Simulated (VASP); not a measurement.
# BP (F-43m) in VASP: further runs

The runs below take BP through elastic constants, band structure, with LDA, SCAN.

Everything below comes from runs of VASP 6.6.1. Logs are shortened: lines on timing, memory, paths and dates and some standing lists are left out, and cuts for length are marked.

## 1. The cell of the first run

Symmetry: F-43m, No. 216, cubic system. The conventional cell has a = 4.538 Å, b = 4.538 Å, c = 4.538 Å, α = 90.00°, β = 90.00°, γ = 90.00°. Within 2.6 Å of P (site symmetry -43m) lie 4 B at 1.97 Å. B (site symmetry -43m) has 4 P at 1.97 Å within 2.6 Å.

## 2. Elastic constants, LDA

The input, INCAR:

```
SYSTEM = BP
PREC = Accurate
ENCUT = 600
EDIFF = 1E-8
ISMEAR = -1
SIGMA = 0.05
LREAL = .FALSE.
LASPH = .TRUE.
NELM = 60
ALGO = Normal
ISIF = 3
LWAVE = .FALSE.
LCHARG = .FALSE.
GGA = CA
NBANDS = 11
IBRION = 6
NFREE = 2
POTIM = 0.015
NSW = 1
```

The input, KPOINTS:

```
regular mesh
0
G
  7 7 7
  0 0 0
```

The input, POSCAR:

```
BP
1.0
    0.0000000000      2.2690000000      2.2690000000
    2.2690000000      0.0000000000      2.2690000000
    2.2690000000      2.2690000000      0.0000000000
P B
1 1
Direct
    0.7500000000      0.7500000000      0.7500000000
    0.0000000000      0.0000000000      0.0000000000
```

Potentials or basis: VASP PAW LDA potentials, release 64 (P, B).

Run with:

```bash
$ cat potpaw_LDA.64/P/POTCAR potpaw_LDA.64/B/POTCAR > POTCAR
$ mpirun -np 1 vasp_std > vasp.out
```

OUTCAR:

```text
SYSTEM = BP
   PREC = Accurate
   ENCUT = 600
   EDIFF = 1E-8
   ISMEAR = -1
   LREAL = .FALSE.
   LASPH = .TRUE.
   NELM = 60
   ISIF = 3
   GGA = CA
   IBRION = 6
   NFREE = 2
   POTIM = 0.015
   NSW = 1

 ion  position               nearest neighbor table
   1  0.750  0.750  0.750-   2 1.97   2 1.97   2 1.97   2 1.97
   2  0.000  0.000  0.000-   1 1.97   1 1.97   1 1.97   1 1.97

  LATTYP: Found a face centered cubic cell.
 ALAT       =     4.5380000000

  Lattice vectors:

 A1 = (   0.0000000000,   2.2690000000,   2.2690000000)
 A2 = (   2.2690000000,   0.0000000000,   2.2690000000)
 A3 = (   2.2690000000,   2.2690000000,   0.0000000000)

Analysis of symmetry for initial positions (statically):
=====================================================================
 Subroutine PRICEL returns:
 Original cell was already a primitive cell.

 Routine SETGRP: Setting up the symmetry group for a
 face centered cubic supercell.

 Subroutine GETGRP returns: Found 24 space group operations
 (whereof 24 operations were pure point group operations)
 out of a pool of 48 trial point group operations.

The static configuration has the point symmetry T_d .

Analysis of symmetry for dynamics (positions and initial velocities):
=====================================================================
 Subroutine PRICEL returns:
 Original cell was already a primitive cell.

 Routine SETGRP: Setting up the symmetry group for a
 face centered cubic supercell.

 Subroutine GETGRP returns: Found 24 space group operations
 (whereof 24 operations were pure point group operations)
 out of a pool of 48 trial point group operations.

The dynamic configuration has the point symmetry T_d .

 Subroutine INISYM returns: Found 24 space group operations
 (whereof 24 operations are pure point group operations),
 and found     1 'primitive' translations

----------------------------------------------------------------------------------------

                                     Primitive cell

  volume of cell :      23.3633

  direct lattice vectors                    reciprocal lattice vectors
     0.000000000  2.269000000  2.269000000    -0.220361393  0.220361393  0.220361393
     2.269000000  0.000000000  2.269000000     0.220361393 -0.220361393  0.220361393
     2.269000000  2.269000000  0.000000000     0.220361393  0.220361393 -0.220361393

  length of vectors
     3.208850573  3.208850573  3.208850573     0.381677128  0.381677128  0.381677128

  position of ions in fractional coordinates (direct lattice)
     0.750000000  0.750000000  0.750000000
     0.000000000  0.000000000  0.000000000

  ion indices of the primitive-cell ions
   primitive index   ion index
                 1           1
                 2           2

----------------------------------------------------------------------------------------

 KPOINTS: regular mesh

Automatic generation of k-mesh.
 Grid dimensions read from file:
 generate k-points for:    7    7    7

 Generating k-lattice:

  Cartesian coordinates                     Fractional coordinates (reciprocal lattice)
    -0.031480199  0.031480199  0.031480199     0.142857143  0.000000000  0.000000000
     0.031480199 -0.031480199  0.031480199     0.000000000  0.142857143  0.000000000
     0.031480199  0.031480199 -0.031480199     0.000000000  0.000000000  0.142857143

  Length of vectors
[... 99 lines left out ...]
  energy without entropy =      -14.38287630  energy(sigma->0) =      -14.38287641

------------------------ aborting loop because EDIFF is reached ----------------------------------------

  FORCE on cell =-STRESS in cart. coord.  units (eV):
  Direction    XX          YY          ZZ          XY          YZ          ZX
  --------------------------------------------------------------------------------------
  -------------------------------------------------------------------------------------
  Total       -0.7694592     -0.7694592     -0.7694592     -0.0000000      0.0000000     -0.0000000
  in kB      -52.7670330    -52.7670330    -52.7670330     -0.0000000      0.0000000     -0.0000000
  external PRESSURE =     -52.7670330 kB  Pullay stress =       0.0000000 kB
[... 89 lines left out ...]
  FREE ENERGIE OF THE ION-ELECTRON SYSTEM (eV)
  ---------------------------------------------------
  free  energy   TOTEN  =       -14.3888859857 eV

  energy  without entropy=      -14.3888852179  energy(sigma->0) =      -14.38888560

[... ionic steps 4 to 14 ...]

--------------------------------------- Ionic step       15  -------------------------------------------

 number of electron       8.0000000 magnetization

------------------------ aborting loop because EDIFF is reached ----------------------------------------
[... 67 lines left out ...]
--------------------------------------- Ionic step       17  -------------------------------------------

 number of electron       8.0000000 magnetization

 Free energy of the ion-electron system (eV)
  ---------------------------------------------------
  ext. energy  EPLUGINS =         0.00000000
  ---------------------------------------------------
  free energy    TOTEN  =       -14.38078524 eV

  energy without entropy =      -14.38078484  energy(sigma->0) =      -14.38078504

 E-fermi :   8.0170     XC(G=0): -11.0873

 val. band max:        7.5237013174   @ k =   0.0000   0.0000   0.0000
 cond. band min:       8.5936159740   @ k =   0.0000   0.4286   0.4286
 fundamental gap:      1.0699146566
 Fermi energy:         8.0169757828

 k-point     1 :       0.0000    0.0000    0.0000
  band No.  band energies     occupation
      1      -7.9830      2.00000
      2       7.2924      2.00000
      3       7.4091      1.99999
      4       7.5237      1.99990
      5      10.7076      0.00000
      6      10.7840      0.00000
      7      10.8633      0.00000
      8      14.7761      0.00000
      9      18.6619      0.00000
     10      19.5877      0.00000
     11      19.5882      0.00000
[... 309 lines left out ...]
 k-point    24 :       0.0000    0.1429    0.1429
  band No.  band energies     occupation
      1      -7.4943      2.00000
      2       5.9274      2.00000
      3       5.9480      2.00000
      4       6.0591      2.00000
      5       9.9981      0.00000
      6      12.6994      0.00000
      7      12.7572      0.00000
      8      14.7255      0.00000
      9      17.8124      0.00000
     10      20.1158      0.00000
     11      20.1675      0.00000

 [... further k-points ...]
[... 5 lines left out ...]
  --------------------------------------------------------------------------------------
  -------------------------------------------------------------------------------------
  Total       -0.7685165     -0.7649411     -0.7649411      0.0000000      0.0996760      0.0000000
  in kB      -52.7023855    -52.4572010    -52.4572010      0.0000000      6.8354581      0.0000000
  external PRESSURE =     -52.5389292 kB  Pullay stress =       0.0000000 kB
[... 17 lines left out ...]
  FREE ENERGIE OF THE ION-ELECTRON SYSTEM (eV)
  ---------------------------------------------------
  free  energy   TOTEN  =       -14.3807852402 eV

  energy  without entropy=      -14.3807848419  energy(sigma->0) =      -14.38078504

 INTERNAL STRAIN TENSORS FROM STRAINED CELLS
 ============================================

 INTERNAL STRAIN TENSOR FOR ION    1 for displacements in x,y,z  (eV/Angst):
          X           Y           Z          XY          YZ          ZX
  --------------------------------------------------------------------------------
  x     0.00000    -0.00000    -0.00000     0.00000     6.63280     0.00000
  y    -0.00000    -0.00000    -0.00000     0.00000     0.00000     6.63284
  z    -0.00000     0.00000     0.00000     6.63395     0.00000     0.00000

 INTERNAL STRAIN TENSORS FROM DISPLACED ATOMS
 ============================================

 INTERNAL STRAIN TENSOR FOR ION    1 for displacements in x,y,z  (eV/Angst):
          X           Y           Z          XY          YZ          ZX
  --------------------------------------------------------------------------------
  x     0.00000     0.00000     0.00000     0.00000     6.63131     0.00000
  y    -0.00000    -0.00000    -0.00000     0.00000     0.00000     6.63131
  z     0.00000     0.00000     0.00000     6.63131     0.00000     0.00000

 INTERNAL STRAIN TENSOR FOR ION    2 for displacements in x,y,z  (eV/Angst):
          X           Y           Z          XY          YZ          ZX
  --------------------------------------------------------------------------------
  x     0.00000     0.00000     0.00000     0.00000    -6.64289     0.00000
  y     0.00000     0.00000     0.00000     0.00000     0.00000    -6.64289
  z     0.00000     0.00000     0.00000    -6.64289     0.00000     0.00000

 Eigenvectors and eigenvalues of the dynamical matrix
 ----------------------------------------------------

   1 f  =   23.808619 THz   149.593964 2PiTHz  794.170041 cm-1    98.464492 meV
             X         Y         Z           dx          dy          dz
      3.403500  3.403500  3.403500     0.000000    0.508643   -0.000000
      0.000000  0.000000  0.000000    -0.000000   -0.860978    0.000000
[... 21 lines left out ...]
   6 f/i=    0.000326 THz     0.002048 2PiTHz    0.010871 cm-1     0.001348 meV
             X         Y         Z           dx          dy          dz
      3.403500  3.403500  3.403500    -0.000346    0.209166   -0.835184
      0.000000  0.000000  0.000000    -0.000204    0.123570   -0.493404

--------------------------------------------------------------------------------------------------------

 ELASTIC MODULI CONTR FROM IONIC RELAXATION (kBar)
 Direction    XX          YY          ZZ          XY          YZ          ZX
 --------------------------------------------------------------------------------
 XX          -0.0000     -0.0000      0.0000     -0.0000      0.0000      0.0000
 YY          -0.0000     -0.0000     -0.0000     -0.0000     -0.0000      0.0000
 ZZ           0.0000     -0.0000     -0.0000      0.0000     -0.0000      0.0000
 XY          -0.0000     -0.0000      0.0000   -162.5287     -0.0000     -0.0000
 YZ           0.0000     -0.0000     -0.0000     -0.0000   -162.5287     -0.0000
 ZX           0.0000      0.0000      0.0000     -0.0000     -0.0000   -162.5287
 --------------------------------------------------------------------------------

 TOTAL ELASTIC MODULI (kBar)
 Direction    XX          YY          ZZ          XY          YZ          ZX
 --------------------------------------------------------------------------------
 XX        3382.8925    719.3965    719.3965     -0.0000      0.0000     -0.0000
 YY         719.3965   3382.8925    719.3965      0.0000     -0.0000      0.0000
 ZZ         719.3965    719.3965   3382.8925      0.0000     -0.0000     -0.0000
 XY          -0.0000      0.0000      0.0000   1832.9470     -0.0000     -0.0000
 YZ           0.0000     -0.0000     -0.0000     -0.0000   1832.9470     -0.0000
 ZX          -0.0000      0.0000     -0.0000     -0.0000     -0.0000   1832.9470
 --------------------------------------------------------------------------------
```

Wall time 4.2 min (1 thread of AMD EPYC 7R43 (Zen 3), shared host); peak memory 0.15 GiB.

Results:

| Quantity | Value |
| --- | --- |
| Elastic constants C11, C12, C44 | 333, 67, 183 GPa |
| Voigt bulk modulus | 155 GPa |
| Highest phonon frequency at Γ, LO-TO splitting left out | 794 cm⁻¹ |

Phonon frequencies in cm⁻¹ (negative: imaginary):
```tsv
q point	frequencies
(0.000, 0.000, 0.000)	0 0 0 794 794 794
```

Elastic tensor in Voigt notation (GPa, in the Cartesian axes of the cell as first typed):
```
333  67  67   0   0   0
 67 333  67   0   0   0
 67  67 333   0   0   0
  0   0   0 183   0   0
  0   0   0   0 183   0
  0   0   0   0   0 183
```

Clamped-ion elastic tensor (GPa):
```
333  67  67   0   0   0
 67 333  67   0   0   0
 67  67 333   0   0   0
  0   0   0 200   0   0
  0   0   0   0 200   0
  0   0   0   0   0 200
```

Pressure term: the cell is under a tension of 5.3 GPa (a pressure of −5.3 GPa), the mean of the first three numbers on the first "in kB" line of OUTCAR. With IBRION = 6, VASP's tables follow a convention in which the nine constants of the upper-left block (C11, C12, …, C33) lack the cell's pressure, while stability, moduli and sound speeds follow from the slopes of stress against strain, which include it. So 5.3 GPa was taken from those nine, and the others, such as C44, are unchanged. That makes C11 333 GPa in place of 338, and the Voigt bulk modulus 155 GPa in place of 161. The table in the OUTCAR excerpt is as VASP printed it.

Caveat: the cell is under stress, which shifts elastic constants.

## 3. Band structure, SCAN

The input, INCAR:

```
SYSTEM = BP
METAGGA  = SCAN           ! meta-GGA
ISMEAR   = 0              ! smearing method
SIGMA    = 0.03           ! smearing width, eV
LWAVE    = .False.        ! write WAVECAR
LCHARG   = .False.        ! write CHGCAR
NBANDS   = 26             ! bands
PREC     = Accurate       ! precision mode
LASPH    = .True.         ! aspherical terms in the spheres
LREAL    = .False.        ! projectors in reciprocal space
ALGO     = Normal         ! electronic algorithm
EDIFF    = 1E-7           ! SCF threshold, eV
NELM     = 120            ! most SCF steps
GGA_COMPAT= .False.      
ENCUT    = 510            ! plane-wave cutoff, eV
EFERMI   = MIDGAP       
LMIXTAU  = .True.
```

The input, KPOINTS:

```
Automatic mesh
0
Gamma
  10 10 10
  0 0 0
```

The input, KPOINTS_OPT:

```
path GXWKGLUWLK,UX
32
line-mode
reciprocal
 0.0000000000  0.0000000000  0.0000000000  G
 0.5000000000  0.0000000000  0.5000000000  X

 0.5000000000  0.0000000000  0.5000000000  X
 0.5000000000  0.2500000000  0.7500000000  W

 0.5000000000  0.2500000000  0.7500000000  W
 0.3750000000  0.3750000000  0.7500000000  K

 0.3750000000  0.3750000000  0.7500000000  K
 0.0000000000  0.0000000000  0.0000000000  G

 0.0000000000  0.0000000000  0.0000000000  G
 0.5000000000  0.5000000000  0.5000000000  L

 0.5000000000  0.5000000000  0.5000000000  L
 0.6250000000  0.2500000000  0.6250000000  U

 0.6250000000  0.2500000000  0.6250000000  U
 0.5000000000  0.2500000000  0.7500000000  W

 0.5000000000  0.2500000000  0.7500000000  W
 0.5000000000  0.5000000000  0.5000000000  L

 0.5000000000  0.5000000000  0.5000000000  L
 0.3750000000  0.3750000000  0.7500000000  K

 0.6250000000  0.2500000000  0.6250000000  U
 0.5000000000  0.0000000000  0.5000000000  X
```

POSCAR is that of step 2.

Potentials or basis: VASP PAW PBE potentials, release 64 (P, B).

Run with:

```bash
$ cat potpaw_PBE.64/P/POTCAR potpaw_PBE.64/B/POTCAR > POTCAR
$ mpirun -np 1 vasp_std > vasp.out
```

Run time: 4.7 min. Hardware: 1 thread of AMD EPYC 9R45 (Zen 5), shared host; peak memory 0.13 GiB.

It converged, with:

* Free energy: -18.8662 eV
* Pressure: -1.7 GPa
* Band gap on the k mesh: 1.54 eV (least direct gap 3.79 eV)
* Band gap along the path: 1.54 eV (least direct gap 3.79 eV)

Levels at the corners of the path, in eV from the valence-band top:
| point | band 1 | band 2 | band 3 | band 4 | band 5 | band 6 | band 7 | band 8 | band 9 |
| --- | --- | --- | --- | --- | --- | --- | --- | --- | --- |
| Γ | -16.09 | 0.00 | 0.00 | 0.00 | 3.79 | 3.79 | 3.79 | 8.15 | 12.27 |
| X | -10.99 | -8.98 | -4.25 | -4.25 | 1.64 | 1.99 | 13.12 | 13.12 | 16.38 |
| X | -10.99 | -8.98 | -4.25 | -4.25 | 1.64 | 1.99 | 13.12 | 13.12 | 16.38 |
| W | -10.71 | -8.46 | -5.81 | -5.62 | 5.79 | 7.20 | 7.92 | 8.08 | 13.77 |
| W | -10.71 | -8.46 | -5.81 | -5.62 | 5.79 | 7.20 | 7.92 | 8.08 | 13.77 |
| K | -11.00 | -8.55 | -6.39 | -3.62 | 2.49 | 6.49 | 10.53 | 11.46 | 12.46 |
| K | -11.00 | -8.55 | -6.39 | -3.62 | 2.49 | 6.49 | 10.53 | 11.46 | 12.46 |
| Γ | -16.09 | 0.00 | 0.00 | 0.00 | 3.79 | 3.79 | 3.79 | 8.15 | 12.27 |
| Γ | -16.09 | 0.00 | 0.00 | 0.00 | 3.79 | 3.79 | 3.79 | 8.15 | 12.27 |
| L | -12.63 | -9.36 | -1.82 | -1.82 | 4.23 | 5.15 | 5.15 | 10.90 | 15.51 |
| L | -12.63 | -9.36 | -1.82 | -1.82 | 4.23 | 5.15 | 5.15 | 10.90 | 15.51 |
| U | -11.00 | -8.55 | -6.39 | -3.62 | 2.49 | 6.49 | 10.53 | 11.46 | 12.46 |
| U | -11.00 | -8.55 | -6.39 | -3.62 | 2.49 | 6.49 | 10.53 | 11.46 | 12.46 |
| W | -10.71 | -8.46 | -5.81 | -5.62 | 5.79 | 7.20 | 7.92 | 8.08 | 13.77 |
| W | -10.71 | -8.46 | -5.81 | -5.62 | 5.79 | 7.20 | 7.92 | 8.08 | 13.77 |
| L | -12.63 | -9.36 | -1.82 | -1.82 | 4.23 | 5.15 | 5.15 | 10.90 | 15.51 |
| L | -12.63 | -9.36 | -1.82 | -1.82 | 4.23 | 5.15 | 5.15 | 10.90 | 15.51 |
| K | -11.00 | -8.55 | -6.39 | -3.62 | 2.49 | 6.49 | 10.53 | 11.46 | 12.46 |
| U | -11.00 | -8.55 | -6.39 | -3.62 | 2.49 | 6.49 | 10.53 | 11.46 | 12.46 |
| X | -10.99 | -8.98 | -4.25 | -4.25 | 1.64 | 1.99 | 13.12 | 13.12 | 16.38 |

Caveat: the PAW data sets were made with another functional, which shifts forces and pressure a little. SCAN opens gaps a little over a GGA but as a rule still falls short of measured ones.
